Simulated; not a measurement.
The cost of calculations on W24Se49

The system is a supercell of composition W24Se49 with a charge of −2 per cell. A run at the HSE06 level (73 atoms, 1×1×1 shifted k mesh) took 43 s, on one NVIDIA H100 GPU and 4 threads of an AMD EPYC 7R13 (Zen 3), building on an earlier run. Every run below took under a minute.

Cell: 73 atoms, edges of 11.258, 11.258 and 12.826 Å, angles of 90°, 90° and 120°, 19.29 Å³ per atom. Single points with forces, computed with an electronic-structure code. Settings: no spin polarisation. Hardware for each run: one NVIDIA H100 GPU and 4 threads of an AMD EPYC 7R13 (Zen 3).

Method  Basis                         k mesh         Gap (eV)  Largest force (eV/Å)  Wall time  Notes
PBE     PAW (an earlier set), 420 eV  2×2×2 shifted  0.27      0.101                 15 s       started from an earlier run; also populations and analysis of states
r²SCAN  PAW (an earlier set), 500 eV  2×2×2 shifted  0.36      0.388                 9.6 s
HSE06   PAW (an earlier set), 420 eV  1×1×1 shifted  1.07      0.565                 43 s       started from an earlier run; also populations and analysis of states

No ratio to PBE is drawn for r²SCAN or HSE06, since the runs differ in settings.

Times are wall-clock times, each measured once on a shared host, where other jobs can slow it. Other jobs may have used the GPU too. The times of the program are those of a development build of December 2026. Gaps lie between the cell's highest filled and lowest empty level on the k mesh. The results hold for the settings shown, and need not be converged.
